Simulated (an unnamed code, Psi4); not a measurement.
# SiNH3Cl at 5 levels of theory: results, times and hardware

SiNH3Cl (SMILES [NH-][SiH2]Cl) has 6 atoms, and is taken here with a charge of −1 and with spin multiplicity 1. A run at the CCSD(T)/def2-SVPD level (95 basis functions) took 6.9 s in the unnamed code, on 1 thread of an Arm Neoverse V1.

Neighbour distances: Si–Cl 2.25 Å, Si–N 1.65 Å, Si–H 1.50 to 1.52 Å, N–H 1.02 Å. Single points, run with the unnamed code. Each one ran with 1 thread of an Arm Neoverse V1.

| Method | Basis | Energy (hartree) | Correlation energy (hartree) | HOMO–LUMO gap (eV) | Wall time | Notes |
| --- | --- | --- | --- | --- | --- | --- |
| PBE0 | def2-TZVPD (153 functions) | −806.04681 | – | 5.11 | 5.7 s | also forces |
| MP2 | def2-TZVPPD (187 functions) | −805.29302 | −0.55196 | – | 4.8 s | 11 frozen orbitals |
| CCSD(T) | def2-SVPD (95 functions) | −804.92026 | −0.49801 | – | 6.9 s | 11 frozen orbitals |

No ratio to PBE0/def2-TZVPD is drawn for MP2/def2-TZVPPD or CCSD(T)/def2-SVPD, since the runs differ in settings.

Another geometry was used too. Neighbour distances: Si–Cl 2.04 Å, Si–N 1.74 Å, Si–H 1.48 Å, N–H 1.02 Å. Single points, computed with Psi4 1.11. Settings: 6-311+G** (100 functions). Each one ran with 1 thread of an Intel Xeon 6975P-C (Granite Rapids).

| Method | Energy (hartree) | HOMO–LUMO gap (eV) | Notes |
| --- | --- | --- | --- |
| revPBE | −806.18200 | 2.16 |  |
| r²SCAN | −806.25522 | 3.07 | also forces |

The highest filled level lies above zero in at least one run, where the extra charge is then held only by the finite basis.

The CCSD(T)/def2-SVPD run was launched with `dft run input.yaml --threads 1 --pin off --max-ram 2610MiB --events-out events.jsonl --progress --plain --runs-dir runs`.

Each time is the wall time of a single run on a host shared with other jobs, which makes it rough. The unnamed code was a development build of December 2026, and later builds may differ in speed. Unless noted, its times include a search for a lower state from other starts. Results belong to these settings; their convergence is not shown here.
